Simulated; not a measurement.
What LDA and CCSD(T) cost for C3H9GaS3

C3H9GaS3 (SMILES C[S][Ga]([S]C)[S]C) has 16 atoms, and is taken here as neutral and with spin multiplicity 1. A run at the CCSD(T)/def2-TZVPP level (393 basis functions) took 24 s, on one NVIDIA H100 GPU and 2 threads of an AMD EPYC 7R13 (Zen 3). Every run below took under a minute.

Neighbour distances: Ga–S 2.19 Å, C–S 1.82 Å, C–H 1.09 Å. Single points, computed with an electronic-structure code. Hardware for each run: one NVIDIA H100 GPU and 2 threads of an AMD EPYC 7R13 (Zen 3).

Method      Basis                       Energy (hartree)  Correlation energy (hartree)  HOMO–LUMO gap (eV)  Wall time  Notes
LDA         def2-TZVPP (393 functions)  −3231.08657       –                             4.25                3.7 s
BLYP-D4     def2-TZVPP (393 functions)  −3239.38219       –                             4.32                4.5 s
B97M-V      def2-TZVPP (393 functions)  −3238.69244       –                             4.85                7.0 s
r²SCAN-D4   def2-TZVPP (393 functions)  −3239.20264       –                             4.83                8.0 s      also forces
HSE06-D4    def2-TZVPP (393 functions)  −3238.53086       –                             5.54                7.0 s
PBE0-D4     def2-TZVPP (393 functions)  −3238.56170       –                             6.30                8.5 s
r²SCANh-D4  def2-TZVPP (393 functions)  −3239.18263       –                             5.53                6.0 s
PBE-QIDH    def2-TZVPP (393 functions)  −3237.93895       –                             –                   6.0 s      27 frozen orbitals
MP2         def2-QZVPP (740 functions)  −3236.56581       −1.60955                      –                   12 s       27 frozen orbitals
RPA@PBE     def2-TZVPP (393 functions)  −3236.89899       −2.12221                      –                   12 s       27 frozen orbitals
CCSD(T)     def2-TZVPP (393 functions)  −3236.29197       −1.41418                      –                   24 s       27 frozen orbitals

No ratio to LDA/def2-TZVPP is drawn for the higher levels, because of different settings or a GPU on a shared host.

The CCSD(T)/def2-TZVPP run was launched with:
    dft run in.yaml --threads 2 --pin off --events-out ev --progress --plain --max-ram 32768MiB --backend cuda --devices 0, --max-vram 18GiB

Times are wall-clock times, each measured once on a host shared with other jobs, which makes it rough. Other jobs may have used the GPU too. The times of the program are those of a development build of December 2026. Unless noted, its times include a search for a lower state from other starts. Results belong to these settings; their convergence is not shown here.
